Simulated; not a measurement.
# How long does CCSD(T) take for C3H6F2OSe?

C3H6F2OSe (SMILES C[Se](=O)CC(F)F) has 13 atoms, and is taken here as neutral and with spin multiplicity 1. A run at the CCSD(T)/def2-SVP level (146 basis functions) took 59 s, on 4 threads of an Arm Neoverse V1. Every run below took under a minute.

Neighbour distances include: Se–O 1.65 Å, C–Se 1.98 to 2.00 Å, C–F 1.36 Å, C–C 1.51 Å. Single points, run with an electronic-structure code. Each one ran with 4 threads of an Arm Neoverse V1.

| Method | Basis | Energy (hartree) | Correlation energy (hartree) | Wall time | Notes |
| --- | --- | --- | --- | --- | --- |
| MP2 | def2-TZVPP (318 functions) | −2792.31315 | −1.53518 | 10 s | 15 frozen orbitals |
| CCSD(T) | def2-SVP (146 functions) | −2791.27808 | −1.29350 | 59 s | 15 frozen orbitals |

No ratio is drawn from the two times, since the runs differ in settings.

Another geometry was used too. Neighbour distances include: Se–O 1.59 Å, C–Se 1.97 to 2.01 Å, C–F 1.35 to 1.36 Å, C–C 1.51 Å. Single point, computed with an electronic-structure code. Settings: def2-SVP (146 functions); no search from other starts. r²SCAN-D4 took 2.7 s on 4 threads of an Arm Neoverse V1. Result: energy −2793.53498 hartree.

The CCSD(T)/def2-SVP run was launched with `dft run input.yaml --threads 4 --pin off --max-ram 7830MiB --events-out events.jsonl --progress --plain --runs-dir runs`.

Times are wall-clock times, each measured once on a host shared with other jobs, which makes it rough. The times of the program are those of a development build of December 2026. Unless noted, its times include a search for a lower state from other starts. The results hold for the settings shown, and need not be converged.
